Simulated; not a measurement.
# The cost of calculations on Mg5Zn3O8

The system is a periodic cell of composition Mg5Zn3O8. A run at the HSE06 level (96 atoms, 1×1×1 shifted k mesh) needed 50 s, on one NVIDIA H100 GPU and 4 threads of an AMD EPYC 7R13 (Zen 3). Every run below took under a minute.

Cell: 96 atoms, space group P1, edges of 9.785, 11.316 and 10.276 Å, angles of 90°, 11.85 Å³ per atom. Single point with forces, populations, fields on a grid and analysis of states, computed with an electronic-structure code. Settings: plane waves to 420 eV with PAW; a 1×1×1 shifted k mesh; no spin polarisation; symmetry off. HSE06 took 50 s on one NVIDIA H100 GPU and 4 threads of an AMD EPYC 7R13 (Zen 3). Result: gap 4.55 eV, largest force 0.162 eV/Å.

Starting cell: 96 atoms, space group P1, edges of 9.824, 11.343 and 10.194 Å, angles of 90°, 11.83 Å³ per atom. Relaxation of the atoms and part of the cell, computed with an electronic-structure code. Further output: populations. Settings: plane waves to 420 eV with PAW; a 1×1×1 shifted k mesh; no spin polarisation; symmetry off. PBEsol took 11 s on one NVIDIA H100 GPU and 4 threads of an AMD EPYC 7R13 (Zen 3). Result: relaxed volume 11.85 Å³/atom, gap 2.76 eV.

The HSE06 run was launched with `dft run in.yaml --threads 4 --pin off --max-ram 42750MiB --runs-dir r --events-out ev --progress --plain --backend cuda --devices 0, --max-vram 37GiB`.

Times are wall-clock times, each measured once on a host shared with other jobs, which makes it rough. Other jobs may have used the GPU too. The times of the program are those of a development build of December 2026. Gaps are read on the k mesh, which can miss the band edges. The results hold for the settings shown, and need not be converged.
